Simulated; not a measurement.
# C6H6OSe at 2 levels of theory: results, times and hardware

C6H6OSe (SMILES C=Cc1ccc([SeH])o1) has 14 atoms, and is taken here as neutral and with spin multiplicity 1. A run at the r²SCAN-D4/def2-SVP level (160 basis functions) needed 3.3 s, on 4 threads of an Arm Neoverse V1. Every run below took under ten seconds.

Neighbour distances include: C–Se 1.88 Å, C–O 1.34 to 1.36 Å, C–C 1.33 to 1.44 Å, Se–H 1.45 Å. Single points, computed with an electronic-structure code. Each run used 4 threads of an Arm Neoverse V1.
- r²SCAN-D4 (def2-SVP, 160 functions; no search from other starts): 3.3 s; energy −2708.28122 hartree
- HF (STO-3G, 59 functions): 0.37 s; energy −2675.25448 hartree

No ratio is drawn from the two times, since the runs differ in settings.

The r²SCAN-D4/def2-SVP run was launched with `dft run input.yaml --threads 4 --pin off --max-ram 7830MiB --events-out events.jsonl --progress --plain --runs-dir runs`.

Each time is the wall time of a single run on a host shared with other jobs, which makes it rough. The times of the program are those of a development build of December 2026. Unless noted, its times include a search for a lower state from other starts. Results belong to these settings; their convergence is not shown here.
